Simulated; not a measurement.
# The cost of calculations on C3H9NSSi

C3H9NSSi (SMILES CC1(S)C[SiH2]N1) has 15 atoms, and is taken here as neutral and with spin multiplicity 1. A geometry optimisation at the r²SCANh/STO-3G level (47 basis functions) took 35 s, on 1 thread of an Arm Neoverse V2. Every run below took under a minute.

Neighbour distances at the start include: C–S 1.81 Å, Si–N 1.73 Å, Si–C 1.90 Å, C–N 1.49 Å. Geometry optimisations, computed with an electronic-structure code.

| Method | Basis | Energy (hartree) | Dipole (D) | Wall time | Hardware | Notes |
| --- | --- | --- | --- | --- | --- | --- |
| PBE-D4 | cc-pVDZ (137 functions) | −861.63045 | 1.50 | 44 s | 2 threads, Arm Neoverse V1 |  |
| r²SCANh | STO-3G (47 functions) | −852.15257 | 1.97 | 35 s | 1 thread, Arm Neoverse V2 | no search from other starts |

No ratio is drawn from the two times, since the runs differ in hardware and settings.

The r²SCANh/STO-3G run was launched with `dft run input.yaml --threads 1 --pin off --max-ram 2048MiB --backend cpu --events-out ev --progress --plain --runs-dir out`.

Each time is the wall time of a single run on a shared host, where other jobs can slow it. The program was a development build of December 2026, and later builds may differ in speed. Unless noted, its times include a search for a lower state from other starts. Results belong to these settings; their convergence is not shown here.
